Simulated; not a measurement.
Timings for Zn15GeO16: PBE, HSE06 and more

The system is a supercell of composition Zn15GeO16. A run at the HSE06 level (32 atoms, 1×1×1 shifted k mesh) needed 37 s, on 8 threads of an Intel Xeon Platinum 8259CL (Cascade Lake), building on an earlier run. Every run below took under a minute.

Cell: 32 atoms, edges of 6.560, 6.560 and 10.588 Å, angles of 90°, 90° and 120°, 12.33 Å³ per atom. Single points with forces, run with an electronic-structure code. Settings: a 1×1×1 shifted k mesh; no spin polarisation. Each one ran with 8 threads of an Intel Xeon Platinum 8259CL (Cascade Lake).

Method  Basis                         Gap (eV)  Largest force (eV/Å)  Wall time  Notes
LDA     PAW (an earlier set), 420 eV  1.83      0.341                 3.1 s
PBE     PAW (an earlier set), 550 eV  1.90      0.021                 3.8 s
r²SCAN  PAW (an earlier set), 500 eV  2.20      0.517                 5.1 s
HSE06   PAW (an earlier set), 420 eV  3.11      0.618                 37 s       started from an earlier run; also populations and analysis of states

No ratio to PBE is drawn for r²SCAN or HSE06, since the runs differ in settings. From LDA to HSE06 the gap goes from 1.83 to 3.11 eV. At one k point in this cell, the results of HSE06 may be off.

The HSE06 run was launched with:
    dft run input.yaml --threads 8 --pin off --max-ram 18841MiB --backend cpu --events-out ev --progress --plain --runs-dir out

Times are wall-clock times, each measured once on a host shared with other jobs, which makes it rough. The program was a development build of December 2026, and later builds may differ in speed. Gaps lie between the cell's highest filled and lowest empty level on the k mesh. The 1×1×1 mesh is coarse, and a denser one would cost more. The results hold for the settings shown, and need not be converged.
